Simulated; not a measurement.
# The cost of calculations on C2H7NOSi

C2H7NOSi (SMILES O[SiH]1CCN1) has 12 atoms, and is taken here as neutral and with spin multiplicity 1. A geometry optimisation at the B3LYP-D4/def2-SVP level (109 basis functions) finished in 46 s, on 1 thread of an Arm Neoverse V2. Every run below took under a minute.

Neighbour distances at the start include: Si–O 1.68 Å, Si–N 1.74 Å, Si–C 1.91 Å, C–N 1.47 Å. Geometry optimisation, run with an electronic-structure code. Settings: def2-SVP (109 functions). B3LYP-D4 took 46 s on 1 thread of an Arm Neoverse V2. Result: energy −499.72353 hartree, dipole 1.84 D.

Neighbour distances at the start include: Si–O 1.59 Å, Si–N 1.71 Å, Si–C 1.86 Å, C–N 1.50 Å. Geometry optimisation, computed with an electronic-structure code. Settings: STO-3G (36 functions); unrestricted. LDA took 30 s on 1 thread of an Arm Neoverse V1. Result: energy −490.87907 hartree, dipole 0.77 D.

The B3LYP-D4/def2-SVP run was launched with `dft run input.yaml --threads 1 --pin off --max-ram 2560MiB --backend cpu --events-out ev --progress --plain --runs-dir out`.

Each time is the wall time of a single run on a shared host, where other jobs can slow it. The program was a development build of December 2026, and later builds may differ in speed. Unless noted, its times include a search for a lower state from other starts. The results hold for the settings shown, and need not be converged.
